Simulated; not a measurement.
# SrC6: results and run times by method

The system is a crystal of composition SrC6. A relaxation of cell and atoms at the r²SCAN level (14 atoms, 9×9×4 k mesh) needed 86 s, on 1 thread of an Intel Xeon 6975P-C (Granite Rapids). Every run below took under five minutes.

Starting cell: 14 atoms, space group P6_3/mmc, edges of 4.324, 4.324 and 9.791 Å, angles of 90°, 90° and 120°, 11.32 Å³ per atom. Relaxations of cell and atoms, run with an electronic-structure code. Settings: no spin polarisation.

| Method | Basis | k mesh | Relaxed volume (Å³/atom) | Gap (eV) | Wall time | Hardware |
| --- | --- | --- | --- | --- | --- | --- |
| PBE | PAW, 420 eV | 12×12×4 | 11.60 | none | 4.5 min | 1 thread, Arm Neoverse V1 |
| r²SCAN | PAW, 500 eV | 9×9×4 | 11.41 | none | 86 s | 1 thread, Intel Xeon 6975P-C (Granite Rapids) |

No cost ratio is given, since the runs differ in hardware and settings.

The r²SCAN run was launched with `dft run input.yaml --threads 1 --pin off --max-ram 2560MiB --backend cpu --events-out ev --progress --plain --runs-dir out`.

Each time is the wall time of a single run on a host shared with other jobs, which makes it rough. The program was a development build of December 2026, and later builds may differ in speed. The results hold for the settings shown, and need not be converged.
